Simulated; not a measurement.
# How long does CCSD(T) take for ZnBH2F?

ZnBH2F has 5 atoms, and is taken here as neutral and with spin multiplicity 1. A run at the CCSD(T)/def2-TZVPP level (154 basis functions) finished in 20 s, on 2 threads of an Intel Xeon Platinum 8488C (Sapphire Rapids). Every run below took under a minute.

Neighbour distances: Zn–B 2.11 Å, B–F 1.33 Å, Zn–H 1.56 Å, B–H 1.21 Å. Single points, computed with an electronic-structure code. Settings: def2-TZVPP (154 functions). Each one ran with 2 threads of an Intel Xeon Platinum 8488C (Sapphire Rapids).
- PBE-D4: 1.3 s; energy −1904.94162 hartree
- r²SCAN-D4: 1.8 s; energy −1905.27215 hartree
- B3LYP-D4: 1.6 s; energy −1905.41245 hartree
- PBE0-D4: 1.6 s; energy −1904.96460 hartree, HOMO–LUMO gap 5.00 eV
- ωB97M-V: 6.0 s; energy −1905.20915 hartree
- CCSD(T) (11 frozen orbitals): 20 s; energy −1904.00246 hartree, correlation energy −0.85537 hartree

On like hardware and at like settings, r²SCAN-D4 took about 1.4 times as long as PBE-D4, ωB97M-V about 4.8 times and CCSD(T) about 15 times.

The CCSD(T) run was launched with `dft run in.yaml --threads 2 --pin off --events-out ev --progress --plain --max-ram 4352MiB`.

Each time is the wall time of a single run on a shared host, where other jobs can slow it. The times of the program are those of a development build of December 2026. Unless noted, its times include a search for a lower state from other starts. Results belong to these settings; their convergence is not shown here.
